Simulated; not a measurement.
# The cost of calculations on CH2F3InSi

CH2F3InSi has 8 atoms, and is taken here as neutral and with spin multiplicity 1. A run at the r²SCAN-D4/def2-SVP level (110 basis functions) needed 2.2 s, on 2 threads of an Intel Xeon Platinum 8259CL (Cascade Lake). Every run below took under ten seconds.

Neighbour distances: Si–F 1.68 to 1.72 Å, Si–C 1.77 Å, C–H 1.08 Å. No bond of normal length joins CH2F3Si and In, which come within 2.59 Å. Single points, run with an electronic-structure code. Each run used 2 threads of an Intel Xeon Platinum 8259CL (Cascade Lake).
- r²SCAN-D4 (def2-SVP, 110 functions; no search from other starts; core potential): 2.2 s; energy −818.15458 hartree, HOMO–LUMO gap 1.37 eV
- HF (STO-3G, 58 functions): 0.91 s; energy −6301.10763 hartree

No ratio is drawn from the two times, since the runs differ in settings.

The r²SCAN-D4/def2-SVP run was launched with `dft run input.yaml --threads 2 --pin off --max-ram 4350MiB --events-out events.jsonl --progress --plain --runs-dir runs`.

Times are wall-clock times, each measured once on a shared host, where other jobs can slow it. The program was a development build of December 2026, and later builds may differ in speed. Unless noted, its times include a search for a lower state from other starts. Results belong to these settings; their convergence is not shown here.
